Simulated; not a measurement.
# How long does r²SCAN take for Ba2YB2O6Cl?

The system is a periodic cell of composition Ba2YB2O6Cl. A run at the r²SCAN level (24 atoms, 4×5×2 k mesh) needed 2.8 min, on 1 thread of an Arm Neoverse V1.

Cell: 24 atoms, space group P2_1/m, edges of 6.500, 5.361 and 11.491 Å, angles of 90°, 95.8° and 90°, 16.60 Å³ per atom. Single points with forces, stress, populations and field gradients, run with an electronic-structure code. Settings: a 4×5×2 k mesh; no spin polarisation. Hardware for each run: 1 thread of an Arm Neoverse V1.
- PBE (plane waves to 420 eV with PAW): 85 s; gap 4.13 eV, pressure −1.2 GPa, largest force 0.138 eV/Å
- r²SCAN (plane waves to 500 eV with PAW): 2.8 min; gap 4.64 eV, pressure −3.4 GPa, largest force 0.442 eV/Å

No cost ratio is given, since the runs differ in settings.

The r²SCAN run was launched with `dft run input.yaml --threads 1 --pin off --max-ram 2560MiB --backend cpu --events-out ev --progress --plain --runs-dir out`.

Times are wall-clock times, each measured once on a host shared with other jobs, which makes it rough. The times of the program are those of a development build of December 2026. Gaps are read on the k mesh, which can miss the band edges. Results belong to these settings; their convergence is not shown here.
